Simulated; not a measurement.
# How long does PBE0 take for C8H12O4Si?

C8H12O4Si has 25 atoms, and is taken here as neutral and with spin multiplicity 3, which need not be its ground state. A run at the PBE0-D4/def2-SVP level (246 basis functions) took 15 s, on 4 threads of an Arm Neoverse V2.

Neighbour distances include: Si–O 1.73 to 1.74 Å, Si–C 1.86 Å, C–O 1.22 to 1.36 Å, C–C 1.35 to 1.51 Å. Single points, computed with an electronic-structure code. Settings: def2-SVP (246 functions); unrestricted; no search from other starts. Each run used 4 threads of an Arm Neoverse V2.

| Method | Energy (hartree) | Wall time | Notes |
| --- | --- | --- | --- |
| PBE-D4 | −901.01190 | 8.0 s | started from an earlier run |
| r²SCAN-D4 | −901.51363 | 17 s | started from an earlier run |
| PBE0-D4 | −901.07192 | 15 s |  |

No ratio to PBE-D4 is drawn for r²SCAN-D4 or PBE0-D4, because of different settings or a start from an earlier run.

The PBE0-D4 run was launched with `dft run in.yaml --threads 4 --pin off --events-out ev --progress --plain --max-ram 6963MiB`.

Times are wall-clock times, each measured once on a shared host, where other jobs can slow it. The times of the program are those of a development build of December 2026. Results belong to these settings; their convergence is not shown here.
